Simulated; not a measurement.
# What PBE and HSE06 cost for In4P3N

The system is a crystal of composition In4P3N. A run at the HSE06 level (8 atoms, 4×2×2 k mesh) finished in 43 s, on one NVIDIA H100 GPU and 2 threads of an AMD EPYC 7R13 (Zen 3).

Cell: 8 atoms, space group Amm2, edges of 4.014, 6.963 and 6.963 Å, angles of 70.7°, 90° and 90°, 22.97 Å³ per atom. Single points with forces, stress and bands on a path, computed with an electronic-structure code. Settings: no spin polarisation.
- PBE (plane waves to 420 eV with PAW; 6×4×4 mesh): 24 s on 2 threads of an AMD EPYC 7R13 (Zen 3); no gap, pressure 2.1 GPa, largest force 0.049 eV/Å
- r²SCAN (plane waves to 500 eV with PAW; 6×4×4 mesh): 20 s on 2 threads of an AMD EPYC 7R13 (Zen 3); gap 0.07 eV, pressure 0.0 GPa, largest force 0.004 eV/Å
- HSE06 (plane waves to 420 eV with PAW; 4×2×2 mesh; also fields on a grid): 43 s on one NVIDIA H100 GPU and 2 threads of an AMD EPYC 7R13 (Zen 3); gap 0.14 eV, pressure −0.2 GPa, largest force 0.181 eV/Å

No ratio to PBE is drawn for r²SCAN or HSE06, since the runs differ in hardware or settings.

Starting cell: 8 atoms, space group Amm2, edges of 4.054, 7.029 and 7.029 Å, angles of 70.7°, 90° and 90°, 23.63 Å³ per atom. Relaxation of cell and atoms, run with an electronic-structure code. Settings: plane waves to 500 eV with PAW; a 6×4×4 k mesh; no spin polarisation. r²SCAN took 65 s on 2 threads of an AMD EPYC 7R13 (Zen 3). Result: relaxed volume 22.97 Å³/atom, gap 0.07 eV.

The r²SCAN (relaxation) run was launched with `dft run input.yaml --threads 2 --pin off --max-ram 20275MiB --backend cpu --events-out ev --progress --plain --runs-dir out`.

Each time is the wall time of a single run on a host shared with other jobs, which makes it rough. Other jobs may have used the GPU too. The times of the program are those of a development build of December 2026. Gaps are read on the k mesh, which can miss the band edges. The results hold for the settings shown, and need not be converged.
